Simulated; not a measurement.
SnGeO4 at 4 levels of theory: results, times and hardware

The system is a crystal of composition SnGeO4. A run at the HSE06 level (12 atoms, 4×4×2 k mesh) needed 64 s, on one NVIDIA H100 GPU and 2 threads of an AMD EPYC 7R13 (Zen 3). Every run below took under five minutes.

Cell: 12 atoms, space group P2_1/m, edges of 5.663, 3.669 and 6.559 Å, angles of 90°, 80.4° and 90°, 11.20 Å³ per atom. Single points with forces, stress and bands on a path, computed with an electronic-structure code. Settings: no spin polarisation. Each run used one NVIDIA H100 GPU and 2 threads of an AMD EPYC 7R13 (Zen 3).

Method  Basis        k mesh  Gap (eV)  Pressure (GPa)  Largest force (eV/Å)  Wall time
PBE     PAW, 420 eV  6×8×4   1.28      8.5             0.456                 21 s
r²SCAN  PAW, 500 eV  6×8×4   1.85      0.0             0.002                 10 s
HSE06   PAW, 420 eV  4×4×2   2.92      −1.4            0.231                 64 s
PBE0    PAW, 420 eV  4×4×2   3.64      −1.5            0.230                 58 s

No ratio to PBE is drawn for r²SCAN, HSE06 or PBE0, since the runs differ in settings.

Starting cell: 12 atoms, space group P2_1/m, edges of 5.956, 3.812 and 6.527 Å, angles of 90°, 79.7° and 90°, 12.15 Å³ per atom. Relaxation of cell and atoms, computed with an electronic-structure code. Settings: plane waves to 500 eV with PAW; a 4×6×4 k mesh; no spin polarisation. r²SCAN took 40 s on one NVIDIA H100 GPU and 2 threads of an AMD EPYC 7R13 (Zen 3). Result: relaxed volume 11.20 Å³/atom, gap 1.85 eV.

Times are wall-clock times, each measured once on a host shared with other jobs, which makes it rough. Other jobs may have used the GPU too. The times of the program are those of a development build of December 2026. Gaps are read on the k mesh, which can miss the band edges. Results belong to these settings; their convergence is not shown here.
